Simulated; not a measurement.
CH5ISi: results and run times by method

CH5ISi has 8 atoms, and is taken here with a charge of +1 and with spin multiplicity 2. A run at the PBE0-D4/def2-TZVP level (148 basis functions) needed 8.0 s, on 4 threads of an Intel Xeon at 2.6 GHz, building on an earlier run. Every run below took under ten seconds.

Neighbour distances: Si–I 2.46 Å, Si–C 1.86 Å, Si–H 1.48 Å, C–H 1.09 Å. Single points, run with an electronic-structure code. Settings: def2-TZVP (148 functions); unrestricted; no search from other starts; core potential; started from an earlier run. Hardware for each run: 4 threads of an Intel Xeon at 2.6 GHz.

Method     Energy (hartree)  Wall time
PBE-D4     −627.81396        4.0 s
r²SCAN-D4  −628.09559        8.5 s
PBE0-D4    −627.87389        8.0 s

No ratio to PBE-D4 is drawn for r²SCAN-D4 or PBE0-D4, because of a start from an earlier run.

The PBE0-D4 run was launched with:
    dft run in.yaml --threads 4 --pin off --events-out ev --progress --plain --max-ram 3916MiB

Times are wall-clock times, each measured once on a host shared with other jobs, which makes it rough. The program was a development build of December 2026, and later builds may differ in speed. Results belong to these settings; their convergence is not shown here.
